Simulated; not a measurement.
# Si217: results and run times by method

The system is a supercell of composition Si217. A run at the HSE06 level (217 atoms, 1×1×1 shifted k mesh) needed 3.5 min, on one NVIDIA GB200 GPU and 8 threads of an Arm Neoverse V2. Every run below took under five minutes.

Cell: 217 atoms, edges of 16.298 Å, angles of 90°, 19.95 Å³ per atom. Single point with forces, populations and analysis of states, run with an electronic-structure code. Settings: plane waves to 420 eV with PAW; a 1×1×1 shifted k mesh; no spin polarisation; symmetry off. HSE06 took 3.5 min on one NVIDIA GB200 GPU and 8 threads of an Arm Neoverse V2. Result: gap 0.61 eV, largest force 0.414 eV/Å.

Starting cell: 217 atoms, edges of 16.298 Å, angles of 90°, 19.95 Å³ per atom. Its atoms' positions may differ from those above. Relaxation of the atoms, run with an electronic-structure code. Further output: populations. Settings: plane waves to 420 eV with PAW; a 1×1×1 shifted k mesh; no spin polarisation; symmetry off. PBEsol took 17 s on one NVIDIA GB200 GPU and 8 threads of an Arm Neoverse V2. Result: gap 0.34 eV.

The HSE06 run was launched with `dft run in.yaml --threads 8 --pin off --max-ram 118750MiB --runs-dir r --events-out ev --progress --plain --backend cuda --devices 0, --max-vram 170GiB`.

Times are wall-clock times, each measured once on a host shared with other jobs, which makes it rough. Other jobs may have used the GPU too. The times of the program are those of a development build of December 2026. Gaps lie between the cell's highest filled and lowest empty level on the k mesh. The results hold for the settings shown, and need not be converged.
